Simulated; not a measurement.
# Timings for ScF3: PBE, PBE0 and more

The system is a crystal of composition ScF3. A run at the PBE0 level (12 atoms, 6×6×2 k mesh) needed 85 s, on 4 threads of an Intel Xeon Platinum 8488C (Sapphire Rapids).

Starting cell: 12 atoms, space group P6/mmm, edges of 7.816, 7.816 and 4.011 Å, angles of 90°, 90° and 120°, 17.69 Å³ per atom. Relaxations of cell and atoms, run with an electronic-structure code. Settings: a 6×6×6 k mesh; no spin polarisation.
- PBE (plane waves to 420 eV with PAW): 96 s on 1 thread of an AMD EPYC 7R43 (Zen 3); relaxed volume 18.28 Å³/atom, gap 6.15 eV
- r²SCAN (plane waves to 500 eV with PAW (an earlier set)): 46 s on 4 threads of an Intel Xeon Platinum 8488C (Sapphire Rapids); relaxed volume 17.89 Å³/atom, gap 6.98 eV

No cost ratio is given, since the runs differ in hardware and settings.

Another cell: 12 atoms, space group P6/mmm, edges of 7.840, 7.840 and 4.034 Å, angles of 90°, 90° and 120°, 17.89 Å³ per atom. Single point with forces, stress, DOS, Bader charges, populations and fields on a grid, run with an electronic-structure code. Settings: plane waves to 420 eV with PAW (an earlier set); a 6×6×2 k mesh; no spin polarisation. PBE0 took 85 s on 4 threads of an Intel Xeon Platinum 8488C (Sapphire Rapids). Result: gap 9.54 eV, pressure 0.3 GPa, largest force 0.020 eV/Å.

The PBE0 run was launched with `dft run input.yaml --threads 4 --pin off --max-ram 10240MiB --backend cpu --events-out ev --progress --plain --runs-dir out`.

Times are wall-clock times, each measured once on a host shared with other jobs, which makes it rough. The program was a development build of December 2026, and later builds may differ in speed. Gaps are read on the k mesh, which can miss the band edges. The 6×6×2 mesh is coarse, and a denser one would cost more. The results hold for the settings shown, and need not be converged.
